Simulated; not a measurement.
# Timings for Au2Ge: PBE, CCSD(T) and more

Au2Ge has 3 atoms, and is taken here with a charge of −1 and with spin multiplicity 4, which need not be its ground state. A run at the CCSD(T)/def2-SVPD level (108 basis functions) needed 29 s, on 4 threads of an AMD EPYC 7B13 (Zen 3), building on an earlier run.

Neighbour distances: Au–Au 2.61 Å, Au–Ge 2.51 to 2.54 Å. Single points, computed with an electronic-structure code. Settings: unrestricted; no search from other starts; core potential; started from an earlier run. Each one ran with 4 threads of an AMD EPYC 7B13 (Zen 3).

| Method | Basis | Energy (hartree) | Correlation energy (hartree) | Wall time | Notes |
| --- | --- | --- | --- | --- | --- |
| LDA | def2-TZVPD (140 functions) | −2345.01264 | – | 1.4 s |  |
| PBE-D4 | def2-TZVPD (140 functions) | −2348.31779 | – | 3.4 s |  |
| r²SCAN-D4 | def2-TZVPD (140 functions) | −2348.64847 | – | 19 s |  |
| HF | def2-TZVPD (140 functions) | −2344.97634 | – | 3.1 s |  |
| B3LYP-D4 | def2-TZVPD (140 functions) | −2348.68345 | – | 4.6 s |  |
| PBE0-D4 | def2-TZVPD (140 functions) | −2348.26254 | – | 9.0 s |  |
| ωB97X-V | def2-TZVPD (140 functions) | −2348.23739 | – | 24 s |  |
| PBE-QIDH | def2-TZVPD (140 functions) | −2347.54986 | – | 9.0 s | 9 frozen orbitals |
| MP2 | def2-TZVPD (140 functions) | −2346.10055 | −1.12420 | 3.6 s | 9 frozen orbitals |
| RPA@PBE | def2-TZVPD (140 functions) | −2346.37956 | −1.48132 | 4.3 s | 9 frozen orbitals |
| CCSD(T) | def2-SVPD (108 functions) | −2345.63951 | −0.94398 | 29 s | 9 frozen orbitals |

No ratio to PBE-D4/def2-TZVPD is drawn for the higher levels, because of different settings or a start from an earlier run. The highest filled level lies above zero in at least one run, where the extra charge is then held only by the finite basis.

The CCSD(T)/def2-SVPD run was launched with `dft run in.yaml --threads 4 --pin off --events-out ev --progress --plain --max-ram 3916MiB`.

Each time is the wall time of a single run on a shared host, where other jobs can slow it. The program was a development build of December 2026, and later builds may differ in speed. Results belong to these settings; their convergence is not shown here.
